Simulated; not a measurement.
Timings for CH6NSb: HF and r²SCAN

CH6NSb (SMILES C.[H][N]=[Sb][H]) has 9 atoms, and is taken here as neutral and with spin multiplicity 1. A run at the r²SCAN-D4/def2-SVP level (84 basis functions) took 1.6 s, on 1 thread of an Intel Xeon Platinum 8375C (Ice Lake). Every run below took under ten seconds.

Neighbour distances: Sb–N 1.86 Å, Sb–H 1.73 Å, N–H 1.02 Å, C–H 1.08 Å. No bond of normal length joins CH4 and SbNH2, which come within 2.53 Å. Single points, run with an electronic-structure code. Each one ran with 1 thread of an Intel Xeon Platinum 8375C (Ice Lake).

Method     Basis                    Energy (hartree)  HOMO–LUMO gap (eV)  Wall time  Notes
r²SCAN-D4  def2-SVP (84 functions)  −336.59859        2.34                1.6 s      no search from other starts; core potential
HF         STO-3G (43 functions)    −6345.89390       –                   0.46 s

No cost ratio is given, since the runs differ in settings.

The r²SCAN-D4/def2-SVP run was launched with:
    dft run input.yaml --threads 1 --pin off --max-ram 2610MiB --events-out events.jsonl --progress --plain --runs-dir runs

Times are wall-clock times, each measured once on a shared host, where other jobs can slow it. The program was a development build of December 2026, and later builds may differ in speed. Unless noted, its times include a search for a lower state from other starts. Results belong to these settings; their convergence is not shown here.
